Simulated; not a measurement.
# What PBEsol and HSE06 cost for Si23HO47

The system is a supercell of composition Si23HO47 with a charge of −2 per cell. A run at the HSE06 level (71 atoms, 1×1×1 shifted k mesh) finished in 30 s, on one NVIDIA GB200 GPU and 8 threads of an Arm Neoverse V2.

Cell: 71 atoms, edges of 9.902, 9.902 and 10.886 Å, angles of 90°, 90° and 120°, 13.02 Å³ per atom. Single point with forces, populations and analysis of states, computed with an electronic-structure code. Settings: plane waves to 420 eV with PAW; a 1×1×1 shifted k mesh; spin-polarised; symmetry off. HSE06 took 30 s on one NVIDIA GB200 GPU and 8 threads of an Arm Neoverse V2. Result: gap 0.76 eV, largest force 0.831 eV/Å, net moment 1.00 μB.

The forces show that the atoms are well away from equilibrium.

Starting cell: 71 atoms, edges of 9.902, 9.902 and 10.886 Å, angles of 90°, 90° and 120°, 13.02 Å³ per atom. Its atoms' positions may differ from those above. Relaxation of the atoms, run with an electronic-structure code. Further output: populations. Settings: plane waves to 420 eV with PAW; a 1×1×1 shifted k mesh; spin-polarised; symmetry off. PBEsol took 8.8 s on one NVIDIA GB200 GPU and 8 threads of an Arm Neoverse V2. Result: gap 0.22 eV, net moment 1.00 μB.

The HSE06 run was launched with `dft run in.yaml --threads 8 --pin off --max-ram 118750MiB --runs-dir r --events-out ev --progress --plain --backend cuda --devices 0, --max-vram 170GiB`.

Each time is the wall time of a single run on a host shared with other jobs, which makes it rough. Other jobs may have used the GPU too. The times of the program are those of a development build of December 2026. With spin, its times can include a search for a lower state. Gaps lie between the cell's highest filled and lowest empty level on the k mesh. The 1×1×1 mesh is coarse, and a denser one would cost more. Results belong to these settings; their convergence is not shown here.
